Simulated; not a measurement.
# How long does CCSD(T) take for BPNH2F?

BPNH2F (SMILES FBN=P) has 6 atoms, and is taken here as neutral and with spin multiplicity 1. A run at the CCSD(T)/def2-TZVPP level (163 basis functions) finished in 1.8 min, on 1 thread of an AMD EPYC (Zen 3). Every run below took under five minutes.

Neighbour distances include: P–N 1.55 Å, B–F 1.34 Å, B–N 1.39 Å, P–H 1.46 Å. Single points, computed with an electronic-structure code. Each run used 1 thread of an AMD EPYC (Zen 3).
- PBE0 (def2-TZVPD, 175 functions; also forces): 12 s; energy −521.81326 hartree, HOMO–LUMO gap 4.44 eV, dipole 2.51 D
- CCSD(T) (def2-TZVPP, 163 functions; 8 frozen orbitals): 1.8 min; energy −521.35894 hartree, correlation energy −0.74021 hartree

No ratio is drawn from the two times, since the runs differ in settings.

Another geometry was used too. Neighbour distances include: P–N 1.54 Å, B–F 1.33 Å, B–N 1.36 Å, P–H 1.44 Å. Single point, run with an electronic-structure code. Settings: def2-SVP (70 functions); no search from other starts. r²SCAN-D4 took 2.9 s on 1 thread of an AMD EPYC (Zen 3). Result: energy −521.68479 hartree, HOMO–LUMO gap 2.69 eV.

The CCSD(T)/def2-TZVPP run was launched with `dft run input.yaml --threads 1 --pin off --max-ram 2610MiB --events-out events.jsonl --progress --plain --runs-dir runs`.

Times are wall-clock times, each measured once on a host shared with other jobs, which makes it rough. The program was a development build of December 2026, and later builds may differ in speed. Unless noted, its times include a search for a lower state from other starts. Results belong to these settings; their convergence is not shown here.
